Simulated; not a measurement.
# CH2BMgN at 6 levels of theory: results, times and hardware

CH2BMgN has 6 atoms, and is taken here as neutral and with spin multiplicity 1. A run at the CCSD(T)/def2-TZVPP level (153 basis functions) took 28 s, on 2 threads of an Arm Neoverse V1. Every run below took under a minute.

Neighbour distances include: Mg–B 2.23 Å, C–N 1.29 Å, B–N 1.46 Å, B–C 1.46 Å. Single points, run with an electronic-structure code. Settings: def2-TZVPP (153 functions). Each one ran with 2 threads of an Arm Neoverse V1.

| Method | Energy (hartree) | Correlation energy (hartree) | HOMO–LUMO gap (eV) | Wall time | Notes |
| --- | --- | --- | --- | --- | --- |
| PBE-D4 | −318.67239 | – | – | 1.9 s |  |
| r²SCAN-D4 | −318.84965 | – | – | 3.4 s |  |
| B3LYP-D4 | −318.98369 | – | – | 2.4 s |  |
| PBE0-D4 | −318.69874 | – | 5.37 | 2.2 s |  |
| ωB97M-V | −318.89841 | – | – | 7.5 s |  |
| CCSD(T) | −318.42882 | −0.68273 | – | 28 s | 4 frozen orbitals |

At the same numerical settings on the same kind of machine, ωB97M-V took about 2.2 times as long as r²SCAN-D4, and CCSD(T) about 8.3 times. No ratio to r²SCAN-D4 is drawn for PBE0-D4, because of possibly different loads on the hosts.

The CCSD(T) run was launched with `dft run in.yaml --threads 2 --pin off --events-out ev --progress --plain --max-ram 4352MiB`.

Each time is the wall time of a single run on a shared host, where other jobs can slow it. The program was a development build of December 2026, and later builds may differ in speed. Unless noted, its times include a search for a lower state from other starts. Results belong to these settings; their convergence is not shown here.
